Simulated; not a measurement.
# How long does B3LYP take for PtAg?

The system is a crystal of composition PtAg. A relaxation of cell and atoms at the B3LYP level (2 atoms, 6×6×6 k mesh) finished in 3.6 min, on one NVIDIA H100 GPU and 2 threads of an AMD EPYC 7R13 (Zen 3). Every run below took under five minutes.

Starting cell: 2 atoms, space group R-3m, edges of 5.013 Å, angles of 32.4°, 16.06 Å³ per atom. Relaxations of cell and atoms, run with an electronic-structure code. Settings: plane waves to 420 eV with PAW; no spin polarisation.
- PBE (17×17×17 mesh): 36 s on 2 threads of an Arm Neoverse V2; relaxed volume 16.41 Å³/atom, no gap
- HF (6×6×6 mesh; also fields on a grid): 2.7 min on one NVIDIA H100 GPU and 2 threads of an AMD EPYC 7R13 (Zen 3); relaxed volume 17.81 Å³/atom, no gap
- B3LYP (6×6×6 mesh): 3.6 min on one NVIDIA H100 GPU and 2 threads of an AMD EPYC 7R13 (Zen 3); relaxed volume 17.00 Å³/atom, no gap
- PBE0 (6×6×6 mesh): 2.8 min on one NVIDIA H100 GPU and 2 threads of an AMD EPYC 7R13 (Zen 3); relaxed volume 16.04 Å³/atom, no gap
- PBEsol0 (6×6×6 mesh; also fields on a grid): 4.8 min on one NVIDIA H100 GPU and 2 threads of an AMD EPYC 7R13 (Zen 3); relaxed volume 15.48 Å³/atom, no gap

No ratio to PBE is drawn for B3LYP, PBE0 or PBEsol0, since the runs differ in hardware and settings.

Each time is the wall time of a single run on a shared host, where other jobs can slow it. Other jobs may have used the GPU too. The program was a development build of December 2026, and later builds may differ in speed. The results hold for the settings shown, and need not be converged.
